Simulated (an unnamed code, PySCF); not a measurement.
# What r²SCAN and CCSD(T) cost for C4H2O3

C4H2O3 (SMILES O=CC#CC(=O)O) has 9 atoms, and is taken here as neutral and with spin multiplicity 1. A run at the CCSD(T)/def2-SVP level (108 basis functions) took 17 s in the unnamed code, on 2 threads of an Intel Xeon at 2.7 GHz.

Neighbour distances: C–O 1.21 to 1.34 Å, C–C 1.22 to 1.45 Å, O–H 0.97 Å, C–H 1.12 Å. Single points, run with the unnamed code. Hardware for each run: 2 threads of an Intel Xeon at 2.7 GHz.

| Method | Basis | Energy (hartree) | Correlation energy (hartree) | Wall time | Notes |
| --- | --- | --- | --- | --- | --- |
| MP2 | def2-TZVPP (245 functions) | −378.59523 | −1.29069 | 9.9 s | 7 frozen orbitals |
| CCSD(T) | def2-SVP (108 functions) | −377.95714 | −1.10092 | 17 s | 7 frozen orbitals |

No cost ratio is given, since the runs differ in settings.

Another geometry was used too. Neighbour distances: C–O 1.20 to 1.33 Å, C–C 1.21 to 1.44 Å, O–H 0.97 Å, C–H 1.11 Å. TDDFT calculation with polarisability, computed with PySCF 2.14.0 (with in-house routines). Settings: def2-SVPD (165 functions); density fitting; PBE0 (6 singlets and 2 triplets). Result: lowest singlet excitation 3.76 eV, HOMO–LUMO gap 5.95 eV.

Neighbour distances: C–O 1.20 to 1.33 Å, C–C 1.21 to 1.44 Å, O–H 0.97 Å, C–H 1.11 Å. Single point, computed with the unnamed code. Settings: def2-SVP (108 functions); no search from other starts. r²SCAN-D4 took 1.6 s on 2 threads of an Intel Xeon at 2.7 GHz. Result: energy −378.73746 hartree.

The CCSD(T)/def2-SVP run was launched with `dft run input.yaml --threads 2 --pin off --max-ram 4350MiB --events-out events.jsonl --progress --plain --runs-dir runs`.

Times are wall-clock times, each measured once on a host shared with other jobs, which makes it rough. The times of the unnamed code are those of a development build of December 2026. Unless noted, its times include a search for a lower state from other starts. The results hold for the settings shown, and need not be converged.
